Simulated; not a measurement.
# C2H7AlN: results and run times by method

C2H7AlN (SMILES [CH2][Al]([CH3])[NH2]) has 11 atoms, and is taken here as neutral and with spin multiplicity 2. A run at the CCSD(T)/def2-SVP level (95 basis functions) needed 9.0 s, on 4 threads of an Arm Neoverse V1. Every run below took under a minute.

Neighbour distances: Al–N 1.77 Å, Al–C 1.93 to 1.95 Å, N–H 1.01 Å, C–H 1.09 Å. Single points, computed with an electronic-structure code. Settings: unrestricted. Each run used 4 threads of an Arm Neoverse V1.

| Method | Basis | Energy (hartree) | Correlation energy (hartree) | Dipole (D) | Wall time | Notes |
| --- | --- | --- | --- | --- | --- | --- |
| LDA | def2-TZVPP (233 functions) | −375.37514 | – | – | 1.6 s |  |
| BLYP-D4 | def2-TZVPP (233 functions) | −377.61552 | – | – | 3.1 s |  |
| B97M-V | def2-TZVPP (233 functions) | −377.59923 | – | – | 13 s |  |
| r²SCAN-D4 | def2-TZVPP (233 functions) | −377.56055 | – | 0.66 | 7.0 s | also forces |
| HSE06-D4 | def2-TZVPP (233 functions) | −377.37361 | – | – | 4.8 s |  |
| PBE0-D4 | def2-TZVPP (233 functions) | −377.38824 | – | – | 5.0 s |  |
| ωB97X-V | def2-TZVPP (233 functions) | −377.58000 | – | – | 12 s |  |
| B2PLYP | def2-TZVPP (233 functions) | −377.42616 | – | – | 6.0 s | 8 frozen orbitals |
| MP2 | def2-TZVPP (233 functions) | −376.87298 | −0.61665 | – | 4.0 s | 8 frozen orbitals |
| RPA@PBE | def2-TZVPP (233 functions) | −377.27713 | −1.06206 | – | 8.0 s | 8 frozen orbitals |
| CCSD(T) | def2-SVP (95 functions) | −376.57255 | −0.55972 | – | 9.0 s | 8 frozen orbitals |

No ratio to LDA/def2-TZVPP is drawn for the higher levels, because of different settings or searches for a lower state.

The CCSD(T)/def2-SVP run was launched with `dft run in.yaml --threads 4 --pin off --events-out ev --progress --plain --max-ram 10444MiB`.

Each time is the wall time of a single run on a shared host, where other jobs can slow it. The program was a development build of December 2026, and later builds may differ in speed. Unless noted, its times include a search for a lower state from other starts. The results hold for the settings shown, and need not be converged.
